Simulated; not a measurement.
# GaSi2H4: results and run times by method

GaSi2H4 has 7 atoms, and is taken here with a charge of −1 and with spin multiplicity 1. A run at the r²SCAN-D4/def2-SVPD level (118 basis functions) finished in 2.6 s, on 2 threads of an Intel Xeon Platinum 8259CL (Cascade Lake). Every run below took under ten seconds.

Neighbour distances: Ga–Si 2.36 to 2.37 Å, Si–H 1.55 to 1.63 Å. No bond of normal length joins GaSi2H3 and H, which come within 2.09 Å. Single points, run with an electronic-structure code. Each one ran with 2 threads of an Intel Xeon Platinum 8259CL (Cascade Lake).

| Method | Basis | Energy (hartree) | HOMO–LUMO gap (eV) | Wall time | Notes |
| --- | --- | --- | --- | --- | --- |
| r²SCAN-D4 | def2-SVPD (118 functions) | −2505.65483 | 0.45 | 2.6 s | no search from other starts |
| HF | STO-3G (40 functions) | −2474.04842 | – | 0.83 s |  |

No cost ratio is given, since the runs differ in settings.

The r²SCAN-D4/def2-SVPD run was launched with `dft run input.yaml --threads 2 --pin off --max-ram 4350MiB --events-out events.jsonl --progress --plain --runs-dir runs`.

Each time is the wall time of a single run on a host shared with other jobs, which makes it rough. The times of the program are those of a development build of December 2026. Unless noted, its times include a search for a lower state from other starts. The results hold for the settings shown, and need not be converged.
